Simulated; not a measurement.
Timings for Sc3Al5N8: LDA and r²SCAN

The system is a crystal of composition Sc3Al5N8. A relaxation of cell and atoms at the r²SCAN level (16 atoms, 4×4×5 k mesh) finished in 2.0 min, on 8 threads of an Arm Neoverse N1. Every run below took under five minutes.

Starting cell: 16 atoms, space group Cm, edges of 6.449, 6.449 and 4.945 Å, angles of 90°, 90° and 120°, 11.13 Å³ per atom. Relaxations of cell and atoms, run with an electronic-structure code. Settings: a 4×4×5 k mesh; no spin polarisation. Hardware for each run: 8 threads of an Arm Neoverse N1.

Method  Basis        Relaxed volume (Å³/atom)  Gap (eV)  Wall time
LDA     PAW, 420 eV  11.38                     3.41      60 s
r²SCAN  PAW, 500 eV  11.75                     4.00      2.0 min

No cost ratio is given, since the runs differ in settings.

The r²SCAN run was launched with:
    dft run input.yaml --threads 8 --pin off --max-ram 12288MiB --backend cpu --events-out ev --progress --plain --runs-dir out

Each time is the wall time of a single run on a shared host, where other jobs can slow it. The times of the program are those of a development build of December 2026. Gaps are read on the k mesh, which can miss the band edges. Results belong to these settings; their convergence is not shown here.
